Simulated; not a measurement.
# Timings for C2H7GaSi: PBE and PBE0

C2H7GaSi has 11 atoms, and is taken here as neutral and with spin multiplicity 1. A geometry optimisation at the PBE0/def2-SVP level (113 basis functions) needed 97 s, on 2 threads of an Arm Neoverse V1. Every run below took under five minutes.

Neighbour distances at the start include: Ga–Si 1.61 Å, Ga–C 1.65 to 2.43 Å, C–C 1.59 Å, Ga–H 1.75 to 1.88 Å. Geometry optimisations, computed with an electronic-structure code. Settings: def2-SVP (113 functions).
- PBE-D4: 33 s on 4 threads of an Arm Neoverse V1; energy −2293.77274 hartree, dipole 2.09 D
- PBE0: 97 s on 2 threads of an Arm Neoverse V1; energy −2293.84279 hartree, dipole 2.17 D

No cost ratio is given, since the runs differ in hardware and settings.

The PBE0 run was launched with `dft run input.yaml --threads 2 --pin off --max-ram 3072MiB --backend cpu --events-out ev --progress --plain --runs-dir out`.

Each time is the wall time of a single run on a shared host, where other jobs can slow it. The program was a development build of December 2026, and later builds may differ in speed. Unless noted, its times include a search for a lower state from other starts. Results belong to these settings; their convergence is not shown here.
